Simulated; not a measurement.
# The cost of calculations on C2H2FMg

C2H2FMg has 6 atoms, and is taken here with a charge of +1 and with spin multiplicity 1. A run at the CCSD(T)/def2-TZVPP level (153 basis functions) finished in 37 s, on 2 threads of an Arm Neoverse V2. Every run below took under a minute.

Neighbour distances: Mg–F 1.72 Å, Mg–C 2.17 Å, C–C 1.27 Å, C–H 1.10 Å. Single points, run with an electronic-structure code. Settings: def2-TZVPP (153 functions). Each run used 2 threads of an Arm Neoverse V2.
- PBE-D4: 1.5 s; energy −376.77527 hartree
- r²SCAN-D4: 2.9 s; energy −376.98256 hartree
- B3LYP-D4: 1.9 s; energy −377.12861 hartree
- PBE0-D4: 1.8 s; energy −376.79725 hartree, HOMO–LUMO gap 4.21 eV
- ωB97M-V: 6.5 s; energy −377.03509 hartree
- CCSD(T) (4 frozen orbitals): 37 s; energy −376.52193 hartree, correlation energy −0.76817 hartree

At the same numerical settings on the same kind of machine, r²SCAN-D4 took about 1.9 times as long as PBE-D4, ωB97M-V about 4.3 times and CCSD(T) about 25 times.

The CCSD(T) run was launched with `dft run in.yaml --threads 2 --pin off --events-out ev --progress --plain --max-ram 4352MiB`.

Each time is the wall time of a single run on a shared host, where other jobs can slow it. The program was a development build of December 2026, and later builds may differ in speed. Unless noted, its times include a search for a lower state from other starts. The results hold for the settings shown, and need not be converged.
